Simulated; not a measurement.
AgCu5 at 7 levels of theory: results, times and hardware

AgCu5 has 6 atoms, and is taken here with a charge of +1 and with spin multiplicity 2. A run at the RPA@PBE/def2-TZVP level (265 basis functions) needed 70 s, on 4 threads of an Arm Neoverse V1, building on an earlier run.

Neighbour distances: Ag–Cu 2.51 to 2.56 Å, Cu–Cu 2.33 to 2.48 Å. Single points, computed with an electronic-structure code. Settings: unrestricted; no search from other starts. Each run used 4 threads of an Arm Neoverse V1.

Method     Basis                      Energy (hartree)  Correlation energy (hartree)  Wall time  Notes
PBE-D4     def2-SVP (186 functions)   −8347.06568       –                             32 s       core potential; started from an earlier run; also forces
r²SCAN-D4  def2-SVP (186 functions)   −8348.26371       –                             76 s       core potential; started from an earlier run
HF         STO-3G (117 functions)     −13249.23666      –                             90 s
B3LYP-D4   def2-SVP (186 functions)   −8348.56163       –                             34 s       core potential; started from an earlier run
PBE0-D4    def2-SVP (186 functions)   −8347.03832       –                             22 s       core potential; started from an earlier run
PBE-QIDH   def2-SVP (186 functions)   −8345.23339       –                             43 s       45 frozen orbitals; core potential; started from an earlier run
RPA@PBE    def2-TZVP (265 functions)  −8343.64839       −3.33638                      70 s       45 frozen orbitals; core potential; started from an earlier run

No ratio to PBE-D4/def2-SVP is drawn for the higher levels, since the runs differ in settings. ⟨S²⟩ of the unrestricted determinant reaches 7.16, against 0.75 for a pure spin state.

The RPA@PBE/def2-TZVP run was launched with:
    dft run in.yaml --threads 4 --pin off --events-out ev --progress --plain --max-ram 4787MiB

Times are wall-clock times, each measured once on a shared host, where other jobs can slow it. The program was a development build of December 2026, and later builds may differ in speed. The results hold for the settings shown, and need not be converged.
